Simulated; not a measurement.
# The cost of calculations on Si2H3F

Si2H3F has 6 atoms, and is taken here as neutral and with spin multiplicity 1. A run at the CCSD(T)/def2-TZVPP level (157 basis functions) finished in 15 s, on 2 threads of an Intel Xeon Platinum 8259CL (Cascade Lake). Every run below took under a minute.

Neighbour distances: Si–Si 2.20 Å, Si–H 1.49 Å, F–H 0.94 Å. No bond of normal length joins HF and Si2H2, which come within 2.62 Å. Single points, run with an electronic-structure code. Settings: def2-TZVPP (157 functions). Each one ran with 2 threads of an Intel Xeon Platinum 8259CL (Cascade Lake).

| Method | Energy (hartree) | Correlation energy (hartree) | HOMO–LUMO gap (eV) | Wall time | Notes |
| --- | --- | --- | --- | --- | --- |
| PBE-D4 | −680.20111 | – | – | 1.8 s |  |
| r²SCAN-D4 | −680.48596 | – | – | 2.8 s |  |
| B3LYP-D4 | −680.64146 | – | – | 1.8 s |  |
| PBE0-D4 | −680.24898 | – | 2.57 | 1.8 s |  |
| ωB97M-V | −680.51313 | – | – | 4.7 s |  |
| CCSD(T) | −679.54500 | −0.54524 | – | 15 s | 11 frozen orbitals |

At the same numerical settings on the same kind of machine, r²SCAN-D4 took about 1.6 times as long as PBE-D4, ωB97M-V about 2.6 times and CCSD(T) about 8.1 times.

The CCSD(T) run was launched with `dft run in.yaml --threads 2 --pin off --events-out ev --progress --plain --max-ram 4352MiB`.

Times are wall-clock times, each measured once on a shared host, where other jobs can slow it. The times of the program are those of a development build of December 2026. Unless noted, its times include a search for a lower state from other starts. The results hold for the settings shown, and need not be converged.
